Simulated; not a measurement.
# CH5B2Br at 2 levels of theory: results, times and hardware

CH5B2Br has 9 atoms, and is taken here as neutral and with spin multiplicity 1. A run at the r²SCAN-D4/def2-SVP level (99 basis functions) finished in 1.7 s, on 2 threads of an Arm Neoverse V1. Every run below took under ten seconds.

Neighbour distances: B–Br 1.89 Å, B–C 1.39 to 1.52 Å, C–H 1.08 Å, B–H 1.15 to 1.17 Å. No bond of normal length joins CH3B2Br, H and H, which come within 0.78 Å. Single points, run with an electronic-structure code. Each one ran with 2 threads of an Arm Neoverse V1.

| Method | Basis | Energy (hartree) | Wall time | Notes |
| --- | --- | --- | --- | --- |
| r²SCAN-D4 | def2-SVP (99 functions) | −2664.45696 | 1.7 s | no search from other starts |
| HF | STO-3G (38 functions) | −2633.63367 | 0.18 s |  |

No cost ratio is given, since the runs differ in settings.

The r²SCAN-D4/def2-SVP run was launched with `dft run input.yaml --threads 2 --pin off --max-ram 4350MiB --events-out events.jsonl --progress --plain --runs-dir runs`.

Times are wall-clock times, each measured once on a host shared with other jobs, which makes it rough. The times of the program are those of a development build of December 2026. Unless noted, its times include a search for a lower state from other starts. Results belong to these settings; their convergence is not shown here.
